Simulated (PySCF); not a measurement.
# C6H7NO at 2 levels of theory: results, times and hardware

C6H7NO (SMILES C#CC(=O)NC1CC1) has 15 atoms, and is taken here as neutral and with spin multiplicity 1. A TDDFT calculation at the PBE0/def2-SVPD level (219 basis functions) finished in 43 s in PySCF, on 1 thread of an Intel Xeon Platinum 8259CL (Cascade Lake).

Neighbour distances include: C–O 1.21 Å, C–N 1.36 to 1.42 Å, C–C 1.20 to 1.50 Å, N–H 1.01 Å. TDDFT calculations with polarisability, computed with PySCF 2.14.0 (with in-house routines). Settings: density fitting. Each one ran with 1 thread of an Intel Xeon Platinum 8259CL (Cascade Lake).

| Method | Basis | Lowest singlet excitation (eV) | HOMO–LUMO gap (eV) | Wall time | Notes |
| --- | --- | --- | --- | --- | --- |
| OLYP | ANO-RCC-VDZP (147 functions) | 4.57 | 4.22 | 2.4 min | 3 singlets and 5 triplets; also fields on a grid |
| PBE0 | def2-SVPD (219 functions) | 4.95 | 6.24 | 43 s | 6 singlets and 2 triplets |

No cost ratio is given, since the runs differ in settings.

Each time is the wall time of a single run on a host shared with other jobs, which makes it rough. The results hold for the settings shown, and need not be converged.
